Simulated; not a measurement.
# How long does CCSD(T) take for C6H5FSe?

C6H5FSe (SMILES C=Cc1[se]ccc1F) has 13 atoms, and is taken here as neutral and with spin multiplicity 1. A run at the CCSD(T)/def2-SVP level (155 basis functions) finished in 2.6 min, on 2 threads of an Arm Neoverse V1. Every run below took under five minutes.

Neighbour distances: C–Se 1.87 to 1.89 Å, C–F 1.34 Å, C–C 1.34 to 1.45 Å, C–H 1.09 to 1.10 Å. Single points, computed with an electronic-structure code. Each run used 2 threads of an Arm Neoverse V1.
- MP2 (def2-TZVPP, 335 functions; 16 frozen orbitals): 42 s; energy −2730.94129 hartree, correlation energy −1.46998 hartree
- CCSD(T) (def2-SVP, 155 functions; 16 frozen orbitals): 2.6 min; energy −2730.08037 hartree, correlation energy −1.28697 hartree

No ratio is drawn from the two times, since the runs differ in settings.

Another geometry was used too. Neighbour distances: C–Se 1.85 to 1.88 Å, C–F 1.35 Å, C–C 1.33 to 1.44 Å, C–H 1.07 to 1.08 Å. Single point, run with an electronic-structure code. Settings: def2-SVP (155 functions); no search from other starts. r²SCAN-D4 took 5.7 s on 2 threads of an Arm Neoverse V1. Result: energy −2732.27838 hartree, HOMO–LUMO gap 3.48 eV.

The CCSD(T)/def2-SVP run was launched with `dft run input.yaml --threads 2 --pin off --max-ram 5220MiB --events-out events.jsonl --progress --plain --runs-dir runs`.

Each time is the wall time of a single run on a shared host, where other jobs can slow it. The times of the program are those of a development build of December 2026. Unless noted, its times include a search for a lower state from other starts. The results hold for the settings shown, and need not be converged.
